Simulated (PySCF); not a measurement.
# Timings for C7H11Tm: PBE and TPSSh

C7H11Tm has 19 atoms, and is taken here with a charge of −1 and with spin multiplicity 1. A run at the TPSSh level (184 basis functions) needed 65 s in PySCF, on 4 threads of an Intel Xeon at 2.5 GHz (Skylake/Cascade Lake), building on an earlier run. Every run below took under five minutes.

Neighbour distances: Tm–C 2.61 to 2.90 Å, C–C 1.41 to 1.42 Å, C–H 1.09 to 1.11 Å. Single points with forces, run with PySCF 2.14.0. Settings: Tm lcecp-0-SVP with ECP59, C def2-SVP, H def2-SVP (184 functions); density fitting; 13 f electrons in the core, outside the multiplicity; started from an earlier run. Hardware for each run: 4 threads of an Intel Xeon at 2.5 GHz (Skylake/Cascade Lake).

| Method | Energy (hartree) | HOMO–LUMO gap (eV) | Wall time |
| --- | --- | --- | --- |
| PBE | −305.28048 | 2.41 | 47 s |
| TPSSh | −305.68776 | 3.34 | 65 s |

No ratio is drawn from the two times, because of a start from an earlier run. The highest filled level lies above zero in at least one run, where the extra charge is then held only by the finite basis.

The TPSSh run was launched with `OMP_NUM_THREADS=4 python run.py`.

Each time is the wall time of a single run on a shared host, where other jobs can slow it. The results hold for the settings shown, and need not be converged.
